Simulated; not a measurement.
# C3H9NSi at 2 levels of theory: results, times and hardware

C3H9NSi (SMILES C[SiH](C)C=N) has 14 atoms, and is taken here as neutral and with spin multiplicity 1. A geometry optimisation at the PBE0-D4/def2-SVP level (119 basis functions) needed 22 s, on 2 threads of an Intel Xeon Platinum 8581C (Emerald Rapids).

Neighbour distances at the start include: Si–C 1.80 to 1.89 Å, C–N 1.24 Å, Si–H 1.52 Å, N–H 1.04 Å. Geometry optimisations, computed with an electronic-structure code.
- PBE-D4 (6-31G, 67 functions): 30 s on 1 thread of an AMD EPYC 7B13 (Zen 3); energy −463.49937 hartree, dipole 2.68 D
- PBE0-D4 (def2-SVP, 119 functions): 22 s on 2 threads of an Intel Xeon Platinum 8581C (Emerald Rapids); energy −463.42594 hartree, dipole 2.54 D

No ratio is drawn from the two times, since the runs differ in hardware and settings.

The PBE0-D4/def2-SVP run was launched with `dft run input.yaml --threads 2 --pin off --max-ram 3072MiB --backend cpu --events-out ev --progress --plain --runs-dir out`.

Times are wall-clock times, each measured once on a host shared with other jobs, which makes it rough. The program was a development build of December 2026, and later builds may differ in speed. Unless noted, its times include a search for a lower state from other starts. Results belong to these settings; their convergence is not shown here.
